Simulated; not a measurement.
# C3H2Cl2O2 at 2 levels of theory: results, times and hardware

C3H2Cl2O2 (SMILES O=COC=C(Cl)Cl) has 9 atoms, and is taken here as neutral and with spin multiplicity 1. A run at the r²SCAN-D4/def2-SVP level (116 basis functions) needed 1.7 s, on 2 threads of an Intel Xeon at 2.7 GHz.

Neighbour distances: C–Cl 1.71 Å, C–O 1.19 to 1.37 Å, C–C 1.33 Å, C–H 1.08 to 1.10 Å. Single points, run with an electronic-structure code. Hardware for each run: 2 threads of an Intel Xeon at 2.7 GHz.
- r²SCAN-D4 (def2-SVP, 116 functions; no search from other starts): 1.7 s; energy −1185.65268 hartree
- HF (STO-3G, 45 functions): 0.34 s; energy −1170.14514 hartree

No ratio is drawn from the two times, since the runs differ in settings.

The r²SCAN-D4/def2-SVP run was launched with `dft run input.yaml --threads 2 --pin off --max-ram 4350MiB --events-out events.jsonl --progress --plain --runs-dir runs`.

Each time is the wall time of a single run on a shared host, where other jobs can slow it. The times of the program are those of a development build of December 2026. Unless noted, its times include a search for a lower state from other starts. Results belong to these settings; their convergence is not shown here.
